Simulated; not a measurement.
# What r²SCAN and CCSD(T) cost for C4H14BN

C4H14BN (SMILES [BH3-][NH2+]C(C)CC) has 20 atoms, and is taken here as neutral and with spin multiplicity 1. A run at the CCSD(T)/def2-SVP level (154 basis functions) needed 32 s, on 4 threads of an Arm Neoverse V1. Every run below took under a minute.

Neighbour distances include: C–N 1.48 Å, C–C 1.52 to 1.53 Å, B–N 1.63 Å, N–H 1.02 Å. Single points, run with an electronic-structure code. Each one ran with 4 threads of an Arm Neoverse V1.
- MP2 (def2-TZVPP, 382 functions; 6 frozen orbitals): 9.6 s; energy −239.90858 hartree, correlation energy −1.06579 hartree
- CCSD(T) (def2-SVP, 154 functions; 6 frozen orbitals): 32 s; energy −239.56968 hartree, correlation energy −0.98719 hartree

No ratio is drawn from the two times, since the runs differ in settings.

Another geometry was used too. Neighbour distances include: C–N 1.47 Å, C–C 1.52 to 1.53 Å, B–N 1.65 Å, N–H 1.02 Å. Single point, computed with an electronic-structure code. Settings: def2-SVP (154 functions); no search from other starts. r²SCAN-D4 took 1.9 s on 4 threads of an Arm Neoverse V1. Result: energy −240.12707 hartree.

The CCSD(T)/def2-SVP run was launched with `dft run input.yaml --threads 4 --pin off --max-ram 7830MiB --events-out events.jsonl --progress --plain --runs-dir runs`.

Times are wall-clock times, each measured once on a shared host, where other jobs can slow it. The times of the program are those of a development build of December 2026. Unless noted, its times include a search for a lower state from other starts. Results belong to these settings; their convergence is not shown here.
